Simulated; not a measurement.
# C2H5BrOSi: results and run times by method

C2H5BrOSi (SMILES C=CO[SiH2]Br) has 10 atoms, and is taken here as neutral and with spin multiplicity 1. A run at the CCSD(T)/def2-TZVPP level (253 basis functions) finished in 52 s, on 4 threads of an Intel Xeon 6975P-C (Granite Rapids). Every run below took under a minute.

Neighbour distances include: Si–Br 2.22 Å, Si–O 1.64 Å, C–O 1.36 Å, C–C 1.32 Å. Single points, run with an electronic-structure code. Hardware for each run: 4 threads of an Intel Xeon 6975P-C (Granite Rapids).

| Method | Basis | Energy (hartree) | Correlation energy (hartree) | HOMO–LUMO gap (eV) | Dipole (D) | Wall time | Notes |
| --- | --- | --- | --- | --- | --- | --- | --- |
| BLYP-D4 | def2-TZVPP (253 functions) | −3018.21307 | – | 5.08 | – | 1.2 s |  |
| revPBE-D4 | def2-TZVPP (253 functions) | −3017.91337 | – | 5.14 | – | 1.1 s |  |
| B97M-V | def2-TZVPP (253 functions) | −3017.66593 | – | 5.65 | – | 4.5 s |  |
| r²SCAN-D4 | def2-TZVPP (253 functions) | −3018.09950 | – | 5.62 | 1.09 | 2.3 s | also forces |
| BHLYP-D4 | def2-TZVPP (253 functions) | −3018.14300 | – | 9.28 | – | 2.0 s |  |
| HSE06-D4 | def2-TZVPP (253 functions) | −3017.62097 | – | 6.46 | – | 2.1 s |  |
| PBE0-D4 | def2-TZVPP (253 functions) | −3017.63152 | – | 7.24 | – | 1.8 s |  |
| B2PLYP | def2-TZVPP (253 functions) | −3017.60072 | – | – | – | 3.4 s | 17 frozen orbitals |
| MP2 | def2-QZVPP (480 functions) | −3016.38411 | −1.31666 | – | – | 15 s | 17 frozen orbitals |
| RPA@PBE | def2-TZVPP (253 functions) | −3016.45526 | −1.51916 | – | – | 3.1 s | 17 frozen orbitals |
| CCSD(T) | def2-TZVPP (253 functions) | −3016.02545 | −1.02393 | – | – | 52 s | 17 frozen orbitals |

On like hardware and at like settings, B2PLYP/def2-TZVPP took about 2.7 times as long as BLYP-D4/def2-TZVPP, RPA@PBE/def2-TZVPP about 2.5 times and CCSD(T)/def2-TZVPP about 42 times. No ratio to BLYP-D4/def2-TZVPP is drawn for r²SCAN-D4/def2-TZVPP or MP2/def2-QZVPP, since the runs differ in settings.

The CCSD(T)/def2-TZVPP run was launched with `dft run in.yaml --threads 4 --pin off --events-out ev --progress --plain --max-ram 10444MiB`.

Times are wall-clock times, each measured once on a host shared with other jobs, which makes it rough. The program was a development build of December 2026, and later builds may differ in speed. Unless noted, its times include a search for a lower state from other starts. Results belong to these settings; their convergence is not shown here.
